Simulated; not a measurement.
# Timings for GaSi2H7O3: r²SCAN and PBE0

GaSi2H7O3 has 13 atoms, and is taken here as neutral and with spin multiplicity 3, which need not be its ground state. A run at the PBE0/def2-SVPD level (211 basis functions) needed 39 s, on 2 threads of an Arm Neoverse V1. Every run below took under a minute.

Neighbour distances include: Ga–O 1.84 to 2.15 Å, Si–O 1.62 to 1.72 Å, Ga–H 1.57 Å, Si–H 1.48 to 1.49 Å. Single point, computed with an electronic-structure code. Settings: def2-SVPD (211 functions); unrestricted. PBE0 took 39 s on 2 threads of an Arm Neoverse V1. Result: energy −2732.37743 hartree.

Another geometry was used too. Neighbour distances include: Ga–O 1.80 to 2.13 Å, Si–O 1.58 to 1.70 Å, Ga–H 1.54 to 1.55 Å, Si–H 1.46 Å. Single point, computed with an electronic-structure code. Settings: def2-SVP (145 functions); unrestricted; no search from other starts. r²SCAN-D4 took 12 s on 2 threads of an Arm Neoverse V1. Result: energy −2732.92898 hartree.

The PBE0/def2-SVPD run was launched with `dft run input.yaml --threads 2 --pin off --max-ram 6090MiB --events-out events.jsonl --progress --plain --runs-dir runs`.

Times are wall-clock times, each measured once on a shared host, where other jobs can slow it. The program was a development build of December 2026, and later builds may differ in speed. Unless noted, its times include a search for a lower state from other starts. The results hold for the settings shown, and need not be converged.
